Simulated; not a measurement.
# The cost of calculations on C4H5BOSe

C4H5BOSe (SMILES Bc1c[se]c(O)c1) has 12 atoms, and is taken here as neutral and with spin multiplicity 1. A run at the CCSD(T)/def2-SVP level (141 basis functions) needed 2.1 min, on 2 threads of an AMD EPYC (Zen 3). Every run below took under five minutes.

Neighbour distances include: C–Se 1.86 to 1.90 Å, C–O 1.35 Å, C–C 1.37 to 1.44 Å, B–C 1.53 Å. Single points, computed with an electronic-structure code. Each run used 2 threads of an AMD EPYC (Zen 3).

| Method | Basis | Energy (hartree) | Correlation energy (hartree) | Wall time | Notes |
| --- | --- | --- | --- | --- | --- |
| MP2 | def2-TZVPP (304 functions) | −2655.06053 | −1.24225 | 43 s | 15 frozen orbitals |
| CCSD(T) | def2-SVP (141 functions) | −2654.32760 | −1.09913 | 2.1 min | 15 frozen orbitals |

No cost ratio is given, since the runs differ in settings.

Another geometry was used too. Neighbour distances include: C–Se 1.85 to 1.90 Å, C–O 1.35 Å, C–C 1.35 to 1.43 Å, B–C 1.54 Å. Single point, computed with an electronic-structure code. Settings: def2-SVP (141 functions); no search from other starts. r²SCAN-D4 took 8.1 s on 2 threads of an AMD EPYC (Zen 3). Result: energy −2656.38327 hartree, HOMO–LUMO gap 3.08 eV.

The CCSD(T)/def2-SVP run was launched with `dft run input.yaml --threads 2 --pin off --max-ram 5220MiB --events-out events.jsonl --progress --plain --runs-dir runs`.

Times are wall-clock times, each measured once on a shared host, where other jobs can slow it. The program was a development build of December 2026, and later builds may differ in speed. Unless noted, its times include a search for a lower state from other starts. The results hold for the settings shown, and need not be converged.
